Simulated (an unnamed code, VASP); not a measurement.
# How long does r²SCAN take for Tl2SbP3?

The system is a crystal of composition Tl2SbP3. A relaxation of cell and atoms at the r²SCAN+rVV10 level (6 atoms, 6×6×4 k mesh) finished in 66 min in VASP, with 1 MPI rank on an AMD EPYC (Zen 5).

Starting cell: 6 atoms, space group P-6m2, edges of 4.400, 4.400 and 8.987 Å, angles of 90°, 90° and 120°, 25.11 Å³ per atom. Relaxation of cell and atoms, computed with VASP 6.6.1. Settings: plane waves to 550 eV with PAW (P, Sb, Tl_d); a 6×6×4 k mesh; no spin polarisation. r²SCAN+rVV10 took 66 min with 1 MPI rank on an AMD EPYC (Zen 5). Result: relaxed volume 26.86 Å³/atom, no gap.

The time of r²SCAN+rVV10 includes a first relaxation with PBE, which took 7.0 min.

Starting cell: 6 atoms, space group P1, edges of 4.446, 4.374 and 8.901 Å, angles of 89°, 89.6° and 120.2°, 24.93 Å³ per atom. Relaxation of cell and atoms, computed with the unnamed code. Settings: plane waves to 420 eV with PAW; a 6×6×2 k mesh; no spin polarisation; PBEsol. Result: relaxed volume 23.64 Å³/atom, no gap.

Each step of the r²SCAN+rVV10 run was launched with `mpirun -np 1 vasp_std > vasp.out`.

Each time is the wall time of a single run on a shared host, where other jobs can slow it. Results belong to these settings; their convergence is not shown here.
